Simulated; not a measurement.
# How long does RPA@PBE take for Pb4Te3?

Pb4Te3 has 7 atoms, and is taken here as neutral and with spin multiplicity 1. A run at the RPA@PBE/def2-SVP level (182 basis functions) finished in 16 s, on 4 threads of an Arm Neoverse V2, building on an earlier run. Every run below took under a minute.

Neighbour distances: Pb–Pb 3.25 to 3.48 Å, Pb–Te 2.88 to 3.05 Å. Single points, run with an electronic-structure code. Settings: no search from other starts; core potential; started from an earlier run. Each run used 4 threads of an Arm Neoverse V2.

| Method | Basis | Energy (hartree) | Correlation energy (hartree) | HOMO–LUMO gap (eV) | Wall time | Notes |
| --- | --- | --- | --- | --- | --- | --- |
| PBE-D4 | def2-SVP (182 functions) | −1576.02540 | – | 0.99 | 4.4 s |  |
| r²SCAN-D4 | def2-TZVP (350 functions) | −1576.61551 | – | 1.08 | 25 s |  |
| PBE0-D4 | def2-SVP (182 functions) | −1575.93852 | – | 2.02 | 10 s |  |
| MP2 | def2-SVP (182 functions) | −1569.36339 | −0.77373 | – | 10 s | 28 frozen orbitals |
| RPA@PBE | def2-SVP (182 functions) | −1569.66403 | −1.16645 | – | 16 s | 28 frozen orbitals |

No ratio to PBE-D4/def2-SVP is drawn for the higher levels, because of different settings or a start from an earlier run.

The RPA@PBE/def2-SVP run was launched with `dft run in.yaml --threads 4 --pin off --events-out ev --progress --plain --max-ram 4787MiB`.

Each time is the wall time of a single run on a shared host, where other jobs can slow it. The program was a development build of December 2026, and later builds may differ in speed. The results hold for the settings shown, and need not be converged.
